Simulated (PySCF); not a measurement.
# Timings for C11H20O4: HCTH407 and PBE0

C11H20O4 (SMILES CCC(CC(CC)C(=O)OC)C(=O)OC) has 35 atoms, and is taken here as neutral and with spin multiplicity 1. An NMR calculation at the PBE0/6-31G* level (250 basis functions) needed 63 s in PySCF, on 1 thread of an AMD EPYC 9R45 (Zen 5). Every run below took under five minutes.

Neighbour distances: C–O 1.21 to 1.42 Å, C–C 1.52 to 1.54 Å, C–H 1.09 to 1.10 Å. NMR calculations, run with PySCF 2.14.0 (with in-house routines). Settings: 6-31G* (250 functions); density fitting. Each one ran with 1 thread of an AMD EPYC 9R45 (Zen 5).

| Method | Mean C shielding (ppm) | Mean H shielding (ppm) | HOMO–LUMO gap (eV) | Wall time |
| --- | --- | --- | --- | --- |
| HCTH407 | 135.1 | 30.13 | 5.20 | 84 s |
| PBE0 | 139.0 | 30.13 | 7.85 | 63 s |

No cost ratio is given, because of possibly different loads on the hosts.

Each time is the wall time of a single run on a host shared with other jobs, which makes it rough. Results belong to these settings; their convergence is not shown here.
